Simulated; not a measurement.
# What HF and r²SCAN cost for GaSi3HF

GaSi3HF (SMILES [F][Ga].[Si][Si][SiH]) has 6 atoms, and is taken here as neutral and with spin multiplicity 2. A run at the r²SCAN-D4/def2-SVP level (105 basis functions) needed 8.4 s, on 2 threads of an Arm Neoverse V2. Every run below took under a minute.

Neighbour distances: Ga–F 1.87 Å, Si–Si 2.18 to 2.27 Å, Si–H 1.54 Å. No bond of normal length joins GaF and Si3H, which come within 2.93 Å. Single points, computed with an electronic-structure code. Settings: unrestricted. Hardware for each run: 2 threads of an Arm Neoverse V2.

| Method | Basis | Energy (hartree) | Wall time | Notes |
| --- | --- | --- | --- | --- |
| r²SCAN-D4 | def2-SVP (105 functions) | −2892.94783 | 8.4 s | no search from other starts |
| HF | STO-3G (51 functions) | −2856.18551 | 28 s |  |

No ratio is drawn from the two times, since the runs differ in settings. ⟨S²⟩ of the unrestricted determinant reaches 2.43, against 0.75 for a pure spin state.

The r²SCAN-D4/def2-SVP run was launched with `dft run input.yaml --threads 2 --pin off --max-ram 4350MiB --events-out events.jsonl --progress --plain --runs-dir runs`.

Times are wall-clock times, each measured once on a host shared with other jobs, which makes it rough. The program was a development build of December 2026, and later builds may differ in speed. Unless noted, its times include a search for a lower state from other starts. The results hold for the settings shown, and need not be converged.
